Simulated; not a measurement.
# BSi62: results and run times by method

The system is a supercell of composition BSi62 with a charge of +1 per cell. A run at the HSE06 level (63 atoms, 1×1×1 shifted k mesh) needed 18 s, on one NVIDIA H100 GPU and 4 threads of an AMD EPYC 7R13 (Zen 3).

Cell: 63 atoms, edges of 10.866 Å, angles of 90°, 20.36 Å³ per atom. Single point with forces, populations and analysis of states, run with an electronic-structure code. Settings: plane waves to 420 eV with PAW; a 1×1×1 shifted k mesh; no spin polarisation; symmetry off. HSE06 took 18 s on one NVIDIA H100 GPU and 4 threads of an AMD EPYC 7R13 (Zen 3). Result: largest force 0.191 eV/Å.

At one k point in this cell, the results of HSE06 may be off.

Starting cell: 63 atoms, edges of 10.866 Å, angles of 90°, 20.36 Å³ per atom. Its atoms' positions may differ from those above. Relaxation of the atoms, run with an electronic-structure code. Further output: populations. Settings: plane waves to 420 eV with PAW; a 1×1×1 shifted k mesh; no spin polarisation; symmetry off. PBEsol took 6.0 s on one NVIDIA H100 GPU and 4 threads of an AMD EPYC 7R13 (Zen 3). Result: gap 0.74 eV.

The HSE06 run was launched with `dft run in.yaml --threads 4 --pin off --max-ram 38950MiB --runs-dir r --events-out ev --progress --plain --backend cuda --devices 0, --max-vram 37GiB`.

Times are wall-clock times, each measured once on a shared host, where other jobs can slow it. Other jobs may have used the GPU too. The program was a development build of December 2026, and later builds may differ in speed. Gaps lie between the cell's highest filled and lowest empty level on the k mesh. The results hold for the settings shown, and need not be converged.
